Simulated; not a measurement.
LiBS: results and run times by method

LiBS (SMILES [Li-]1[B]=[S+]1) has 3 atoms, and is taken here as neutral and with spin multiplicity 1. A run at the CCSD(T)/def2-QZVPP level (162 basis functions) needed 20 s, on 1 thread of an Arm Neoverse N1. Every run below took under a minute.

Neighbour distances: B–S 1.68 Å, Li–S 2.49 Å, Li–B 2.07 Å. Single points, computed with an electronic-structure code. Hardware for each run: 1 thread of an Arm Neoverse N1.

Method   Basis                       Energy (hartree)  Correlation energy (hartree)  HOMO–LUMO gap (eV)  Dipole (D)  Wall time  Notes
PBE0     def2-TZVPD (100 functions)  −430.37542        –                             4.52                5.90        3.6 s      also forces
CCSD(T)  def2-QZVPP (162 functions)  −430.05173        −0.36092                      –                   –           20 s       6 frozen orbitals

No ratio is drawn from the two times, since the runs differ in settings.

The CCSD(T)/def2-QZVPP run was launched with:
    dft run input.yaml --threads 1 --pin off --max-ram 2610MiB --events-out events.jsonl --progress --plain --runs-dir runs

Each time is the wall time of a single run on a host shared with other jobs, which makes it rough. The times of the program are those of a development build of December 2026. Unless noted, its times include a search for a lower state from other starts. Results belong to these settings; their convergence is not shown here.
